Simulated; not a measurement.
# C2H7MoN2O: results and run times by method

C2H7MoN2O has 13 atoms, and is taken here as neutral and with spin multiplicity 4, which need not be its ground state. A run at the CCSD(T)/def2-TZVPP level (309 basis functions) took 70 s, on one NVIDIA H100 GPU and 2 threads of an AMD EPYC 7R13 (Zen 3). Every run below took under five minutes.

Neighbour distances include: Mo–O 1.91 Å, Mo–N 1.73 to 1.95 Å, C–N 1.41 to 1.42 Å, O–H 0.96 Å. Single points, computed with an electronic-structure code. Settings: unrestricted; core potential.

| Method | Basis | Energy (hartree) | Correlation energy (hartree) | Wall time | Hardware | Notes |
| --- | --- | --- | --- | --- | --- | --- |
| PBE | def2-TZVP (237 functions) | −333.16274 | – | 2.9 s | 1 × NVIDIA H100 + 1 thread, AMD EPYC 7R13 (Zen 3) |  |
| r²SCAN | def2-TZVP (237 functions) | −333.33990 | – | 4.2 s | 1 × NVIDIA H100 + 1 thread, AMD EPYC 7R13 (Zen 3) |  |
| B3LYP | def2-TZVP (237 functions) | −333.46936 | – | 2.7 s | 1 × NVIDIA H100 + 1 thread, AMD EPYC 7R13 (Zen 3) |  |
| PBE0 | def2-TZVP (237 functions) | −333.11780 | – | 2.6 s | 1 × NVIDIA H100 + 1 thread, AMD EPYC 7R13 (Zen 3) |  |
| ωB97M-V | def2-TZVP (237 functions) | −333.22066 | – | 8.0 s | 1 × NVIDIA H100 + 1 thread, AMD EPYC 7R13 (Zen 3) |  |
| B2PLYP | def2-TZVP (237 functions) | −333.04166 | – | 5.0 s | 1 × NVIDIA H100 + 1 thread, AMD EPYC 7R13 (Zen 3) | 9 frozen orbitals |
| MP2 | def2-QZVPP (576 functions) | −332.44383 | −1.23200 | 29 s | 1 × NVIDIA H100 + 2 threads, AMD EPYC 7R13 (Zen 3) | 9 frozen orbitals |
| CCSD(T) | def2-TZVPP (309 functions) | −332.45953 | −1.26381 | 70 s | 1 × NVIDIA H100 + 2 threads, AMD EPYC 7R13 (Zen 3) | 9 frozen orbitals |

No ratio to PBE/def2-TZVP is drawn for the higher levels, because of different hardware or settings or searches for a lower state. ⟨S²⟩ of the unrestricted determinant reaches 4.19, against 3.75 for a pure spin state. The T1 diagnostic reaches 0.048, so coupled cluster is less dependable here than usual. A busy host probably lengthened several of these runs.

The CCSD(T)/def2-TZVPP run was launched with `dft run in.yaml --threads 2 --pin off --events-out ev --progress --plain --max-ram 34560MiB --backend cuda --devices 0, --max-vram 37GiB`.

Each time is the wall time of a single run on a shared host, where other jobs can slow it. Other jobs may have used the GPU too. The times of the program are those of a development build of December 2026. Unless noted, its times include a search for a lower state from other starts. The results hold for the settings shown, and need not be converged.
